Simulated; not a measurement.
C6H9MnO3S6 at 3 levels of theory: results, times and hardware

C6H9MnO3S6 has 25 atoms, and is taken here with a charge of +1 and with spin multiplicity 6, which need not be its ground state. A run at the PBE0-D4/def2-TZVP level (600 basis functions) finished in 17 s, on one NVIDIA H100 GPU and 2 threads of an AMD EPYC 7R13 (Zen 3). Every run below took under a minute.

Neighbour distances: Mn–S 2.38 to 2.64 Å, C–S 1.69 to 1.73 Å, C–O 1.32 to 1.43 Å, C–H 1.10 Å. Single points, run with an electronic-structure code. Settings: def2-TZVP (600 functions); unrestricted; no search from other starts; density fitting. Each run used one NVIDIA H100 GPU and 2 threads of an AMD EPYC 7R13 (Zen 3).

Method     Energy (hartree)  Wall time  Notes
PBE-D4     −3998.27982       8.5 s      started from an earlier run
r²SCAN-D4  −3999.60315       12 s       started from an earlier run
PBE0-D4    −3998.45047       17 s

No ratio to PBE-D4 is drawn for r²SCAN-D4 or PBE0-D4, because of different settings or a start from an earlier run. ⟨S²⟩ of the unrestricted determinant reaches 8.98, against 8.75 for a pure spin state.

The PBE0-D4 run was launched with:
    dft run in.yaml --threads 2 --pin off --events-out ev --progress --plain --max-ram 22528MiB --backend cuda --devices 0, --max-vram 18GiB

Times are wall-clock times, each measured once on a host shared with other jobs, which makes it rough. Other jobs may have used the GPU too. The times of the program are those of a development build of December 2026. The results hold for the settings shown, and need not be converged.
